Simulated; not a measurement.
# Timings for WH4SO4: BLYP, CCSD(T) and more

WH4SO4 (SMILES [OH][W]([OH])([OH])([OH])=[S]) has 10 atoms, and is taken here as neutral and with spin multiplicity 1. A run at the CCSD(T)/def2-TZVPP level (278 basis functions) took 11 s, on one NVIDIA H100 GPU and 2 threads of an AMD EPYC 7R13 (Zen 3). Every run below took under a minute.

Neighbour distances: W–S 2.12 Å, W–O 1.88 to 1.92 Å, O–H 0.96 Å. Single points, computed with an electronic-structure code. Settings: core potential. Each run used one NVIDIA H100 GPU and 2 threads of an AMD EPYC 7R13 (Zen 3).

| Method | Basis | Energy (hartree) | Correlation energy (hartree) | HOMO–LUMO gap (eV) | Dipole (D) | Wall time | Notes |
| --- | --- | --- | --- | --- | --- | --- | --- |
| BLYP-D4 | def2-TZVPP (278 functions) | −768.94332 | – | 3.01 | – | 8.0 s |  |
| revPBE-D4 | def2-TZVPP (278 functions) | −768.90110 | – | 3.07 | – | 7.5 s |  |
| B97M-V | def2-TZVPP (278 functions) | −768.77631 | – | 3.52 | – | 7.0 s |  |
| r²SCAN-D4 | def2-TZVPP (278 functions) | −768.84944 | – | 3.45 | 3.11 | 5.5 s | also forces |
| HSE06-D4 | def2-TZVPP (278 functions) | −768.47706 | – | 4.35 | – | 4.3 s |  |
| PBE0-D4 | def2-TZVPP (278 functions) | −768.49827 | – | 5.13 | – | 8.5 s |  |
| r²SCANh-D4 | def2-TZVPP (278 functions) | −768.79403 | – | 4.23 | – | 7.5 s |  |
| B2PLYP | def2-TZVPP (278 functions) | −768.53526 | – | – | – | 5.5 s | 9 frozen orbitals |
| MP2 | def2-QZVPP (499 functions) | −767.86186 | −1.81697 | – | – | 7.0 s | 9 frozen orbitals |
| RPA@PBE | def2-TZVPP (278 functions) | −768.34928 | −2.44051 | – | – | 4.5 s | 9 frozen orbitals |
| CCSD(T) | def2-TZVPP (278 functions) | −767.72730 | −1.70862 | – | – | 11 s | 9 frozen orbitals |

No ratio to BLYP-D4/def2-TZVPP is drawn for the higher levels, because of different settings or a GPU on a shared host. A busy host probably lengthened several of these runs.

The CCSD(T)/def2-TZVPP run was launched with `dft run in.yaml --threads 2 --pin off --events-out ev --progress --plain --max-ram 32768MiB --backend cuda --devices 0, --max-vram 18GiB`.

Each time is the wall time of a single run on a shared host, where other jobs can slow it. Other jobs may have used the GPU too. The times of the program are those of a development build of December 2026. Unless noted, its times include a search for a lower state from other starts. Results belong to these settings; their convergence is not shown here.
